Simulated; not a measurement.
C5H8Ge: results and run times by method

C5H8Ge has 14 atoms, and is taken here as neutral and with spin multiplicity 1. A run at the r²SCAN-D4/def2-SVP level (142 basis functions) took 2.2 s, on 4 threads of an Arm Neoverse V1. Every run below took under ten seconds.

Neighbour distances: Ge–C 1.96 to 2.44 Å, C–C 1.32 to 1.51 Å, Ge–H 1.51 to 1.52 Å, C–H 1.08 to 1.09 Å. Single points, run with an electronic-structure code. Hardware for each run: 4 threads of an Arm Neoverse V1.

Method     Basis                     Energy (hartree)  Wall time  Notes
r²SCAN-D4  def2-SVP (142 functions)  −2271.73380       2.2 s      no search from other starts
HF         STO-3G (51 functions)     −2243.34805       0.24 s

No ratio is drawn from the two times, since the runs differ in settings.

The r²SCAN-D4/def2-SVP run was launched with:
    dft run input.yaml --threads 4 --pin off --max-ram 7830MiB --events-out events.jsonl --progress --plain --runs-dir runs

Times are wall-clock times, each measured once on a host shared with other jobs, which makes it rough. The program was a development build of December 2026, and later builds may differ in speed. Unless noted, its times include a search for a lower state from other starts. Results belong to these settings; their convergence is not shown here.
